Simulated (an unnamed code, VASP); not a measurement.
# What PBE and HSE06 cost for Al31GeO48

The system is a supercell of composition Al31GeO48 with a charge of +1 per cell. A run at the HSE06 level (80 atoms, 1×1×1 k mesh) took 58 s in the unnamed code, on 8 threads of an Arm Neoverse V1, building on an earlier run.

Cell: 80 atoms, edges of 10.361 Å, angles of 55.3°, 8.76 Å³ per atom. Single points with forces, computed with the unnamed code. Settings: no spin polarisation. Each one ran with 8 threads of an Arm Neoverse V1.

| Method | Basis | k mesh | Gap (eV) | Largest force (eV/Å) | Wall time | Notes |
| --- | --- | --- | --- | --- | --- | --- |
| PBE | PAW (an earlier set), 420 eV | 2×2×2 shifted | 5.21 | 0.055 | 41 s | started from an earlier run; also populations and analysis of states |
| r²SCAN | PAW (an earlier set), 500 eV | 1×1×1 | 5.78 | 0.253 | 9.5 s |  |
| HSE06 | PAW (an earlier set), 420 eV | 1×1×1 | 6.92 | 0.352 | 58 s | started from an earlier run; also populations and analysis of states |

No ratio to PBE is drawn for r²SCAN or HSE06, since the runs differ in settings.

The cell is the same as above. Single points with forces and stress, computed with VASP 6.6.1. Settings: a 1×1×1 k mesh; no spin polarisation.

| Method | Basis | Largest force (eV/Å) | Hardware |
| --- | --- | --- | --- |
| PBE | PAW (Al, Ge_d, O), 520 eV | 0.029 | 1 MPI rank, AMD EPYC (Zen 3) |
| r²SCAN | PAW (Al, Ge_d, O), 580 eV | 0.179 | 1 × NVIDIA H100 + 1 MPI rank, AMD EPYC 7R13 (Zen 3) |

The HSE06 run was launched with `dft run input.yaml --threads 8 --pin off --max-ram 19783MiB --backend cpu --events-out ev --progress --plain --runs-dir out`.

Each time is the wall time of a single run on a shared host, where other jobs can slow it. The unnamed code was a development build of December 2026, and later builds may differ in speed. Gaps lie between the cell's highest filled and lowest empty level on the k mesh. The 1×1×1 mesh is coarse, and a denser one would cost more. Results belong to these settings; their convergence is not shown here.
